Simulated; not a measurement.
# Timings for C2H5BSi: PBE, CCSD(T) and more

C2H5BSi has 9 atoms, and is taken here as neutral and with spin multiplicity 1. A run at the CCSD(T)/def2-TZVPP level (205 basis functions) needed 52 s, on 2 threads of an Arm Neoverse V1.

Neighbour distances include: Si–C 1.70 Å, C–C 1.49 Å, B–C 1.55 Å, C–H 1.09 to 1.12 Å. Single points, run with an electronic-structure code. Settings: def2-TZVPP (205 functions). Hardware for each run: 2 threads of an Arm Neoverse V1.

| Method | Energy (hartree) | Correlation energy (hartree) | HOMO–LUMO gap (eV) | Wall time | Notes |
| --- | --- | --- | --- | --- | --- |
| PBE-D4 | −393.19172 | – | – | 2.3 s |  |
| r²SCAN-D4 | −393.39125 | – | – | 4.3 s |  |
| B3LYP-D4 | −393.53333 | – | – | 2.8 s |  |
| PBE0-D4 | −393.23437 | – | 3.87 | 3.0 s |  |
| ωB97M-V | −393.41610 | – | – | 10 s |  |
| CCSD(T) | −392.79627 | −0.60127 | – | 52 s | 8 frozen orbitals |

At the same numerical settings on the same kind of machine, r²SCAN-D4 took about 1.9 times as long as PBE-D4, ωB97M-V about 4.4 times and CCSD(T) about 23 times.

The CCSD(T) run was launched with `dft run in.yaml --threads 2 --pin off --events-out ev --progress --plain --max-ram 4352MiB`.

Each time is the wall time of a single run on a host shared with other jobs, which makes it rough. The program was a development build of December 2026, and later builds may differ in speed. Unless noted, its times include a search for a lower state from other starts. The results hold for the settings shown, and need not be converged.
